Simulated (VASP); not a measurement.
# Zn18S17: results and run times by method

The system is a supercell of composition Zn18S17 with a charge of +1 per cell. A run at the r²SCAN level (35 atoms, 3×3×1 k mesh) took 14 min in VASP, on one NVIDIA H100 GPU and 1 MPI rank on an AMD EPYC 7R13 (Zen 3).

Cell: 35 atoms, edges of 6.603, 6.603 and 18.690 Å, angles of 90°, 90° and 120°, 20.16 Å³ per atom. Single points with forces, stress and populations, run with VASP 6.6.1. Settings: plane waves to 520 eV with PAW (S, Zn); a 3×3×1 k mesh; spin-polarised. Each one ran with one NVIDIA H100 GPU and 1 MPI rank on an AMD EPYC 7R13 (Zen 3).
- PBE (also fields on a grid): 6.6 min; no gap, largest force 0.031 eV/Å, net moment 0.78 μB
- r²SCAN (also field gradients): 14 min; largest force 0.132 eV/Å, net moment 1.00 μB

No cost ratio is given, since the runs differ in settings. The time of r²SCAN includes a first step with PBE, which took 5.1 min.

Each step of the r²SCAN run was launched with `mpirun -np 1 vasp_std > vasp.out`.

Times are wall-clock times, each measured once on a shared host, where other jobs can slow it. Other jobs may have used the GPU too. Results belong to these settings; their convergence is not shown here.
